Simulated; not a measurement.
# How long does r²SCAN take for C2H3Al2?

C2H3Al2 (SMILES [C]1=[CH][AlH][AlH]1) has 7 atoms, and is taken here as neutral and with spin multiplicity 2. A run at the r²SCAN-D4/def2-SVP level (79 basis functions) took 4.8 s, on 1 thread of an Intel Xeon Platinum 8259CL (Cascade Lake). Every run below took under ten seconds.

Neighbour distances include: Al–Al 2.52 Å, Al–C 2.01 to 2.17 Å, C–C 1.29 Å, Al–H 1.60 to 1.62 Å. Single points, run with an electronic-structure code. Settings: unrestricted. Hardware for each run: 1 thread of an Intel Xeon Platinum 8259CL (Cascade Lake).
- r²SCAN-D4 (def2-SVP, 79 functions; no search from other starts): 4.8 s; energy −562.42363 hartree
- HF (STO-3G, 31 functions): 0.70 s; energy −554.39127 hartree

No ratio is drawn from the two times, since the runs differ in settings. ⟨S²⟩ of the unrestricted determinant reaches 1.00, against 0.75 for a pure spin state.

The r²SCAN-D4/def2-SVP run was launched with `dft run input.yaml --threads 1 --pin off --max-ram 2610MiB --events-out events.jsonl --progress --plain --runs-dir runs`.

Times are wall-clock times, each measured once on a host shared with other jobs, which makes it rough. The program was a development build of December 2026, and later builds may differ in speed. Unless noted, its times include a search for a lower state from other starts. Results belong to these settings; their convergence is not shown here.
